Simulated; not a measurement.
Timings for Cu2BO2: PBE, PBE0 and more

Cu2BO2 (SMILES O=B[O][Cu][Cu-]) has 5 atoms, and is taken here with a charge of −1 and with spin multiplicity 1. A run at the PBE0-D4/def2-SVPD level (134 basis functions) finished in 3.7 s, on 4 threads of an Arm Neoverse N1. Every run below took under a minute.

Neighbour distances: Cu–Cu 2.32 Å, Cu–O 1.88 Å, B–O 1.24 to 1.27 Å. Single points, run with an electronic-structure code. Each one ran with 4 threads of an Arm Neoverse N1.

Method     Basis                      Energy (hartree)  Wall time  Notes
LDA        def2-TZVPPD                −3449.81185       3.6 s
PBE-D4     def2-TZVPPD                −3455.98355       5.9 s
r²SCAN-D4  def2-TZVPPD                −3456.53103       10 s
B3LYP-D4   def2-TZVPPD                −3456.76435       8.4 s
PBE0-D4    def2-SVPD (134 functions)  −3455.27714       3.7 s
ωB97M-V    def2-TZVPPD                −3456.41636       26 s
B2PLYP     def2-TZVPPD                −3455.98014       16 s       21 frozen orbitals

On like hardware and at like settings, r²SCAN-D4/def2-TZVPPD took about 1.7 times as long as PBE-D4/def2-TZVPPD, ωB97M-V/def2-TZVPPD about 4.5 times and B2PLYP/def2-TZVPPD about 2.6 times. No ratio to PBE-D4/def2-TZVPPD is drawn for PBE0-D4/def2-SVPD, since the runs differ in settings.

The PBE0-D4/def2-SVPD run was launched with:
    dft run input.yaml --threads 4 --pin off --max-ram 10240MiB --backend cpu --events-out ev --progress --plain --runs-dir out

Times are wall-clock times, each measured once on a shared host, where other jobs can slow it. The program was a development build of December 2026, and later builds may differ in speed. Unless noted, its times include a search for a lower state from other starts. Results belong to these settings; their convergence is not shown here.
